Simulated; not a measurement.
# What r²SCAN and CCSD(T) cost for C6H8P2

C6H8P2 (SMILES Cc1cpcc(C)p1) has 16 atoms, and is taken here as neutral and with spin multiplicity 1. A run at the CCSD(T)/def2-SVP level (160 basis functions) finished in 45 s, on 4 threads of an Arm Neoverse V2.

Neighbour distances: C–P 1.74 to 1.76 Å, C–C 1.40 to 1.51 Å, C–H 1.10 Å. Single points, run with an electronic-structure code. Hardware for each run: 4 threads of an Arm Neoverse V2.
- MP2 (def2-TZVPP, 382 functions; 16 frozen orbitals): 16 s; energy −914.68953 hartree, correlation energy −1.28068 hartree
- CCSD(T) (def2-SVP, 160 functions; 16 frozen orbitals): 45 s; energy −914.07950 hartree, correlation energy −1.15849 hartree

No cost ratio is given, since the runs differ in settings.

Another geometry was used too. Neighbour distances: C–P 1.73 to 1.75 Å, C–C 1.37 to 1.51 Å, C–H 1.09 Å. Single point, run with an electronic-structure code. Settings: def2-SVP (160 functions); no search from other starts. r²SCAN-D4 took 2.1 s on 4 threads of an Arm Neoverse V2. Result: energy −915.56809 hartree.

The CCSD(T)/def2-SVP run was launched with `dft run input.yaml --threads 4 --pin off --max-ram 7830MiB --events-out events.jsonl --progress --plain --runs-dir runs`.

Each time is the wall time of a single run on a shared host, where other jobs can slow it. The program was a development build of December 2026, and later builds may differ in speed. Unless noted, its times include a search for a lower state from other starts. Results belong to these settings; their convergence is not shown here.
